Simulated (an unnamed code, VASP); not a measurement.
# RbCl: results and run times by method

The system is a crystal of composition RbCl. A run at the G₀W₀@PBE level (2 atoms, 4×4×4 k mesh) took 4.7 min in the unnamed code, on 2 threads of an Intel Xeon 6975P-C (Granite Rapids).

Cell: 2 atoms, space group F-43m, edges of 5.215 Å, angles of 60°, 50.15 Å³ per atom. Single points, computed with the unnamed code. Settings: no spin polarisation.

| Method | Basis | k mesh | Gap (eV) | Pressure (GPa) | Correlation energy (eV/atom) | Wall time | Hardware | Notes |
| --- | --- | --- | --- | --- | --- | --- | --- | --- |
| PBE | PAW, 420 eV | 4×4×4 | 4.48 | 0.2 | – | 0.82 s | 4 threads, Arm Neoverse N1 | also forces and stress |
| r²SCAN | PAW, 500 eV | 6×6×6 | 5.08 | 0.0 | – | 7.0 s | 2 threads, Arm Neoverse N1 | also forces, stress and bands on a path |
| HSE06 | PAW, 420 eV | 4×4×4 | 5.71 | 0.1 | – | 13 s | 4 threads, Arm Neoverse N1 | also forces and stress |
| PBE0 | PAW, 420 eV | 4×4×4 | 6.46 | 0.1 | – | 57 s | 2 threads, Arm Neoverse N1 | also forces, stress, bands on a path and fields on a grid |
| RPA@PBE | norm-conserving potentials, 789 eV | 4×4×4 | – | – | −11.833 | 30 min | 1 × NVIDIA H100 + 2 threads, AMD EPYC 7R13 (Zen 3) | response to 395 eV, extrapolated; also fields on a grid |
| G₀W₀@HSE06 | PAW, 420 eV | 4×4×4 | 8.08 | – | – | 31 s | 1 × NVIDIA H100 + 2 threads, AMD EPYC 7R13 (Zen 3) | 549 empty bands; screening to 180 eV; contour deformation |
| G₀W₀@PBE | PAW, 420 eV | 4×4×4 | 7.52 | – | – | 4.7 min | 2 threads, Intel Xeon 6975P-C (Granite Rapids) | 693 empty bands; screening to 210 eV; contour deformation |
| G₀W₀@PBE0 | PAW, 420 eV | 4×4×4 | 8.29 | – | – | 30 s | 1 × NVIDIA H100 + 2 threads, AMD EPYC 7R13 (Zen 3) | 549 empty bands; screening to 180 eV; contour deformation |

No ratio to PBE is drawn for the higher levels, because of different hardware or settings or a very short run. From PBE to HSE06 the gap goes from 4.48 to 5.71 eV. The 8.08 eV of G₀W₀@HSE06 is a quasiparticle gap; its starting point has 5.71 eV.

The starting cell is the same as above. Relaxation of cell and atoms, run with VASP 6.6.1. Settings: plane waves to 500 eV with PAW (Cl, Rb_sv); a 4×4×4 k mesh; no spin polarisation. HSE06 result: relaxed volume 50.49 Å³/atom, gap 5.70 eV.

HSE06 includes a first relaxation with PBE.

Starting cell: 2 atoms, space group F-43m, edges of 5.246 Å, angles of 60°, 51.03 Å³ per atom. Relaxations of cell and atoms, run with the unnamed code. Settings: a 6×6×6 k mesh; no spin polarisation. Each run used 2 threads of an Arm Neoverse N1.

| Method | Basis | Relaxed volume (Å³/atom) | Gap (eV) | Wall time |
| --- | --- | --- | --- | --- |
| PBEsol | PAW, 420 eV | 48.13 | 4.59 | 6.7 s |
| r²SCAN | PAW, 500 eV | 50.15 | 5.08 | 18 s |

No ratio is drawn from the two times, since the runs differ in settings.

The G₀W₀@PBE run was launched with `dft run input.yaml --threads 2 --pin off --max-ram 3686MiB --backend cpu --events-out ev --progress --plain --runs-dir out`.

Times are wall-clock times, each measured once on a shared host, where other jobs can slow it. Other jobs may have used the GPU too. The times of the unnamed code are those of a development build of December 2026. Gaps are read on the k mesh, which can miss the band edges. The results hold for the settings shown, and need not be converged.
